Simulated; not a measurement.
# How long does CCSD(T) take for C5H2N4?

C5H2N4 (SMILES N#Cc1c[nH]nc1C#N) has 11 atoms, and is taken here as neutral and with spin multiplicity 1. A run at the CCSD(T)/def2-SVP level (136 basis functions) needed 73 s, on 2 threads of an Intel Xeon at 2.5 GHz (Skylake/Cascade Lake). Every run below took under five minutes.

Neighbour distances include: N–N 1.33 Å, C–N 1.16 to 1.35 Å, C–C 1.39 to 1.44 Å, N–H 1.01 Å. Single points, run with an electronic-structure code. Hardware for each run: 2 threads of an Intel Xeon at 2.5 GHz (Skylake/Cascade Lake).
- MP2 (def2-TZVPP, 307 functions; 9 frozen orbitals): 35 s; energy −409.93002 hartree, correlation energy −1.53211 hartree
- CCSD(T) (def2-SVP, 136 functions; 9 frozen orbitals): 73 s; energy −409.26865 hartree, correlation energy −1.33765 hartree

No cost ratio is given, since the runs differ in settings.

Another geometry was used too. Neighbour distances include: N–N 1.32 Å, C–N 1.14 to 1.35 Å, C–C 1.38 to 1.43 Å, N–H 1.01 Å. Single point, run with an electronic-structure code. Settings: def2-SVP (136 functions); no search from other starts. r²SCAN-D4 took 3.9 s on 2 threads of an Intel Xeon at 2.5 GHz (Skylake/Cascade Lake). Result: energy −410.14829 hartree, HOMO–LUMO gap 5.14 eV.

The CCSD(T)/def2-SVP run was launched with `dft run input.yaml --threads 2 --pin off --max-ram 5220MiB --events-out events.jsonl --progress --plain --runs-dir runs`.

Each time is the wall time of a single run on a host shared with other jobs, which makes it rough. The times of the program are those of a development build of December 2026. Unless noted, its times include a search for a lower state from other starts. The results hold for the settings shown, and need not be converged.
